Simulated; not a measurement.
# K3YCl6: results and run times by method

The system is a crystal of composition K3YCl6. A run at the r²SCAN level (10 atoms, 4×4×4 k mesh) finished in 89 s, on 2 threads of an Intel Xeon at 2.5 GHz (Skylake/Cascade Lake). Every run below took under five minutes.

Cell: 10 atoms, space group Fm-3m, edges of 7.938 Å, angles of 60°, 35.36 Å³ per atom. Single points with forces, stress, Bader charges and fields on a grid, run with an electronic-structure code. Settings: no spin polarisation.
- PBE (plane waves to 420 eV with PAW; 6×6×6 mesh): 1.8 min on 1 thread of an Arm Neoverse N1; gap 4.56 eV, pressure −0.1 GPa, largest force 0.036 eV/Å
- r²SCAN (plane waves to 500 eV with PAW; 4×4×4 mesh): 89 s on 2 threads of an Intel Xeon at 2.5 GHz (Skylake/Cascade Lake); gap 5.28 eV, pressure −0.7 GPa, largest force 0.033 eV/Å

No cost ratio is given, since the runs differ in hardware and settings.

The r²SCAN run was launched with `dft run input.yaml --threads 2 --pin off --max-ram 4096MiB --backend cpu --events-out ev --progress --plain --runs-dir out`.

Each time is the wall time of a single run on a host shared with other jobs, which makes it rough. The times of the program are those of a development build of December 2026. Gaps are read on the k mesh, which can miss the band edges. The results hold for the settings shown, and need not be converged.
